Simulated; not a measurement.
The cost of calculations on CH6NSSb

CH6NSSb (SMILES [CH3][Sb]([NH2])[SH]) has 10 atoms, and is taken here as neutral and with spin multiplicity 1. A run at the CCSD(T)/def2-TZVPP level (238 basis functions) took 2.2 min, on 4 threads of an Arm Neoverse V2. Every run below took under five minutes.

Neighbour distances include: Sb–S 2.43 Å, Sb–N 2.02 Å, C–Sb 2.15 Å, S–H 1.34 Å. Single points, run with an electronic-structure code. Settings: core potential. Hardware for each run: 4 threads of an Arm Neoverse V2.

Method     Basis                       Energy (hartree)  Correlation energy (hartree)  HOMO–LUMO gap (eV)  Dipole (D)  Wall time  Notes
PBE-D4     def2-TZVPP (238 functions)  −734.71051        –                             4.39                2.34        2.0 s      also forces
r²SCAN-D4  def2-TZVPP (238 functions)  −735.01549        –                             4.84                2.41        3.9 s      also forces
PBE0-D4    def2-TZVPP (238 functions)  −734.76201        –                             6.24                –           2.4 s
ωB97M-V    def2-TZVPP (238 functions)  −734.88964        –                             10.02               2.46        9.0 s      also forces
ωB97X-V    def2-TZVPP (238 functions)  −734.89217        –                             10.34               –           6.5 s
B2PLYP     def2-TZVPP (238 functions)  −734.58182        –                             –                   –           4.3 s      11 frozen orbitals
MP2        def2-QZVPP (446 functions)  −733.91459        −1.21265                      –                   –           15 s       11 frozen orbitals
CCSD(T)    def2-TZVPP (238 functions)  −733.67679        −0.99401                      –                   –           2.2 min    11 frozen orbitals

On like hardware and at like settings, r²SCAN-D4/def2-TZVPP took about 2.0 times as long as PBE-D4/def2-TZVPP, and ωB97M-V/def2-TZVPP about 4.5 times. No ratio to PBE-D4/def2-TZVPP is drawn for the other higher levels, since the runs differ in settings.

The CCSD(T)/def2-TZVPP run was launched with:
    dft run in.yaml --threads 4 --pin off --events-out ev --progress --plain --max-ram 10444MiB

Each time is the wall time of a single run on a shared host, where other jobs can slow it. The times of the program are those of a development build of December 2026. Unless noted, its times include a search for a lower state from other starts. The results hold for the settings shown, and need not be converged.
